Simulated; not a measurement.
# How long does PBE0 take for BNH6SO2?

BNH6SO2 has 11 atoms, and is taken here as neutral and with spin multiplicity 1. A geometry optimisation at the PBE0-D4/def2-SVP level (104 basis functions) finished in 21 s, on 2 threads of an Arm Neoverse V2.

Neighbour distances at the start include: B–S 1.88 Å, B–O 1.36 Å, B–N 1.42 Å, S–H 1.35 Å. No bond of normal length joins BNH4SO and H2O, which come within 2.22 Å. Geometry optimisation, computed with an electronic-structure code. Settings: def2-SVP (104 functions). PBE0-D4 took 21 s on 2 threads of an Arm Neoverse V2. Result: energy −631.28790 hartree, dipole 3.19 D.

Neighbour distances at the start include: B–S 1.88 Å, B–O 1.37 Å, B–N 1.41 Å, S–H 1.33 Å. No bond of normal length joins BNH4SO and H2O, which come within 2.47 Å. Geometry optimisation, run with an electronic-structure code. Settings: 6-31G* (91 functions). HF took 26 s on 1 thread of an Intel Xeon 6975P-C (Granite Rapids). Result: energy −629.97260 hartree, dipole 4.19 D.

The PBE0-D4/def2-SVP run was launched with `dft run input.yaml --threads 2 --pin off --max-ram 3072MiB --backend cpu --events-out ev --progress --plain --runs-dir out`.

Times are wall-clock times, each measured once on a host shared with other jobs, which makes it rough. The times of the program are those of a development build of December 2026. Unless noted, its times include a search for a lower state from other starts. Results belong to these settings; their convergence is not shown here.
